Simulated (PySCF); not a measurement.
Timings for C6H8N2: HCTH407, PBE0 and more

C6H8N2 (SMILES NCc1cccnc1) has 16 atoms, and is taken here as neutral and with spin multiplicity 1. An NMR calculation at the PBE0/pcSseg-1 level (176 basis functions) took 27 s in PySCF, on 1 thread of an Intel Xeon Platinum 8488C (Sapphire Rapids). Every run below took under a minute.

Neighbour distances: C–N 1.32 to 1.46 Å, C–C 1.38 to 1.51 Å, N–H 1.02 Å, C–H 1.08 to 1.09 Å. NMR calculations, computed with PySCF 2.14.0 (with in-house routines). Settings: density fitting.

Method   Basis                      Mean C shielding (ppm)  Mean H shielding (ppm)  HOMO–LUMO gap (eV)  Wall time  Hardware                                               Notes
HCTH407  def2-SVPD (224 functions)  73.1                    26.61                   3.79                38 s       1 thread, Arm Neoverse V2
LC-ωPBE  pcSseg-1 (176 functions)   56.8                    26.29                   10.93               24 s       1 thread, Arm Neoverse V2                              continuum solvent, chloroform
PBE0     pcSseg-1 (176 functions)   57.5                    26.47                   6.01                27 s       1 thread, Intel Xeon Platinum 8488C (Sapphire Rapids)  also fields on a grid

No ratio to HCTH407/def2-SVPD is drawn for LC-ωPBE/pcSseg-1 or PBE0/pcSseg-1, since the runs differ in hardware or settings.

Times are wall-clock times, each measured once on a host shared with other jobs, which makes it rough. The results hold for the settings shown, and need not be converged.
